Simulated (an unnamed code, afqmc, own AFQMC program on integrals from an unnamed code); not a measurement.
# How long does CCSD(T) take for C2H7NO2Ta?

C2H7NO2Ta has 13 atoms, and is taken here as neutral and with spin multiplicity 4, which need not be its ground state. A run at the CCSD(T)/def2-TZVPP level (309 basis functions) needed 94 s in the unnamed code, on one NVIDIA H100 GPU and 2 threads of an AMD EPYC 7R13 (Zen 3).

Neighbour distances include: Ta–O 1.91 to 1.94 Å, Ta–N 1.97 Å, Ta–C 3.05 Å, C–O 1.39 Å. Single points, run with the unnamed code. Settings: unrestricted; core potential. Each run used one NVIDIA H100 GPU and 2 threads of an AMD EPYC 7R13 (Zen 3).

| Method | Basis | Energy (hartree) | Correlation energy (hartree) | Wall time | Notes |
| --- | --- | --- | --- | --- | --- |
| PBE | def2-TZVP (237 functions) | −342.45559 | – | 5.5 s |  |
| r²SCAN | def2-TZVP (237 functions) | −342.63856 | – | 4.4 s |  |
| B3LYP | def2-TZVP (237 functions) | −342.78319 | – | 4.0 s |  |
| PBE0 | def2-TZVP (237 functions) | −342.41915 | – | 6.0 s |  |
| ωB97M-V | def2-TZVP (237 functions) | −342.54810 | – | 13 s |  |
| B2PLYP | def2-TZVP (237 functions) | −342.34471 | – | 5.5 s | 9 frozen orbitals |
| MP2 | def2-QZVPP (576 functions) | −341.76422 | −1.20795 | 17 s | 9 frozen orbitals |
| CCSD(T) | def2-TZVPP (309 functions) | −341.75685 | −1.21519 | 94 s | 9 frozen orbitals |

No ratio to PBE/def2-TZVP is drawn for the higher levels, because of different settings or searches for a lower state.

The geometry is the same as above. Single point, run with afqmc (an in-house AFQMC program). Settings: def2-SVP (137 functions); unrestricted; 37 correlated electrons; integrals made beforehand. AFQMC/CISD (phaseless, with the CISD trial state; statistical error 1.00 millihartree) result: energy −341.16650 hartree.

The CCSD(T)/def2-TZVPP run was launched with `dft run in.yaml --threads 2 --pin off --events-out ev --progress --plain --max-ram 34560MiB --backend cuda --devices 0, --max-vram 37GiB`.

Each time is the wall time of a single run on a shared host, where other jobs can slow it. Other jobs may have used the GPU too. The times of the unnamed code are those of a development build of December 2026. Unless noted, its times include a search for a lower state from other starts. Results belong to these settings; their convergence is not shown here.
